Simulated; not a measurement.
# Timings for AlSiHS2: HF and r²SCAN

AlSiHS2 (SMILES S=[SiH][Al+][S-]) has 5 atoms, and is taken here as neutral and with spin multiplicity 1. A run at the r²SCAN-D4/def2-SVP level (77 basis functions) took 5.7 s, on 1 thread of an AMD EPYC (Zen 3). Every run below took under ten seconds.

Neighbour distances: Si–S 2.01 Å, Al–S 2.06 Å, Al–Si 2.46 Å, Si–H 1.50 Å. Single points, computed with an electronic-structure code. Hardware for each run: 1 thread of an AMD EPYC (Zen 3).

| Method | Basis | Energy (hartree) | Wall time | Notes |
| --- | --- | --- | --- | --- |
| r²SCAN-D4 | def2-SVP (77 functions) | −1328.42309 | 5.7 s | no search from other starts |
| HF | STO-3G (37 functions) | −1311.47574 | 1.3 s |  |

No ratio is drawn from the two times, since the runs differ in settings.

The r²SCAN-D4/def2-SVP run was launched with `dft run input.yaml --threads 1 --pin off --max-ram 2610MiB --events-out events.jsonl --progress --plain --runs-dir runs`.

Times are wall-clock times, each measured once on a host shared with other jobs, which makes it rough. The program was a development build of December 2026, and later builds may differ in speed. Unless noted, its times include a search for a lower state from other starts. Results belong to these settings; their convergence is not shown here.
